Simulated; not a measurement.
# C4H7BN2 at 3 levels of theory: results, times and hardware

C4H7BN2 (SMILES Bc1cc(N)c[nH]1) has 14 atoms, and is taken here as neutral and with spin multiplicity 1. A run at the CCSD(T)/def2-SVP level (133 basis functions) needed 45 s, on 2 threads of an Arm Neoverse V2.

Neighbour distances include: C–N 1.36 to 1.39 Å, C–C 1.41 Å, B–C 1.51 Å, N–H 1.01 to 1.02 Å. Single points, computed with an electronic-structure code. Each run used 2 threads of an Arm Neoverse V2.

| Method | Basis | Energy (hartree) | Correlation energy (hartree) | Wall time | Notes |
| --- | --- | --- | --- | --- | --- |
| MP2 | def2-TZVPP (315 functions) | −290.36796 | −1.15647 | 18 s | 7 frozen orbitals |
| CCSD(T) | def2-SVP (133 functions) | −289.92033 | −1.02992 | 45 s | 7 frozen orbitals |

No ratio is drawn from the two times, since the runs differ in settings.

Another geometry was used too. Neighbour distances include: C–N 1.35 to 1.39 Å, C–C 1.39 to 1.40 Å, B–C 1.51 Å, N–H 1.01 Å. Single point, run with an electronic-structure code. Settings: def2-SVP (133 functions); no search from other starts. r²SCAN-D4 took 3.3 s on 2 threads of an Arm Neoverse V2. Result: energy −290.59146 hartree, HOMO–LUMO gap 2.90 eV.

The CCSD(T)/def2-SVP run was launched with `dft run input.yaml --threads 2 --pin off --max-ram 5220MiB --events-out events.jsonl --progress --plain --runs-dir runs`.

Times are wall-clock times, each measured once on a host shared with other jobs, which makes it rough. The times of the program are those of a development build of December 2026. Unless noted, its times include a search for a lower state from other starts. Results belong to these settings; their convergence is not shown here.
